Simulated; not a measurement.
# How long does RPA@PBE take for C36H24N2?

C36H24N2 (SMILES c1ccc2c(c1)c1ccccc1n2-c1ccc(-c2ccc(-n3c4ccccc4c4ccccc43)cc2)cc1) has 62 atoms, and is taken here as neutral and with spin multiplicity 1. A run at the RPA@PBE/def2-SVP level (652 basis functions) needed 16 s, on one NVIDIA H100 GPU and 2 threads of an AMD EPYC 7R13 (Zen 3), building on an earlier run. Every run below took under a minute.

Neighbour distances: C–N 1.40 to 1.41 Å, C–C 1.40 to 1.48 Å, C–H 1.10 Å. Single points, run with an electronic-structure code. Settings: def2-SVP (652 functions); no search from other starts; started from an earlier run. Each one ran with one NVIDIA H100 GPU and 2 threads of an AMD EPYC 7R13 (Zen 3).

| Method | Energy (hartree) | Correlation energy (hartree) | HOMO–LUMO gap (eV) | Wall time | Notes |
| --- | --- | --- | --- | --- | --- |
| BLYP-D4 | −1494.35992 | – | 2.66 | 4.2 s | density fitting |
| revPBE-D4 | −1494.71537 | – | 2.68 | 3.9 s | density fitting |
| r²SCAN-D4 | −1493.96850 | – | 2.92 | 8.5 s | density fitting; also forces |
| LC-ωPBE | −1493.69754 | – | 8.43 | 6.0 s | density fitting |
| PBE0-D4 | −1493.14734 | – | 4.30 | 4.6 s | density fitting |
| RPA@PBE | −1492.45348 | −7.62961 | – | 16 s | 38 frozen orbitals |

No ratio to BLYP-D4 is drawn for the higher levels, because of different settings or a start from an earlier run.

The RPA@PBE run was launched with `dft run in.yaml --threads 2 --pin off --events-out ev --progress --plain --max-ram 20480MiB --backend cuda --devices 0, --max-vram 18GiB`.

Each time is the wall time of a single run on a host shared with other jobs, which makes it rough. Other jobs may have used the GPU too. The times of the program are those of a development build of December 2026. Results belong to these settings; their convergence is not shown here.
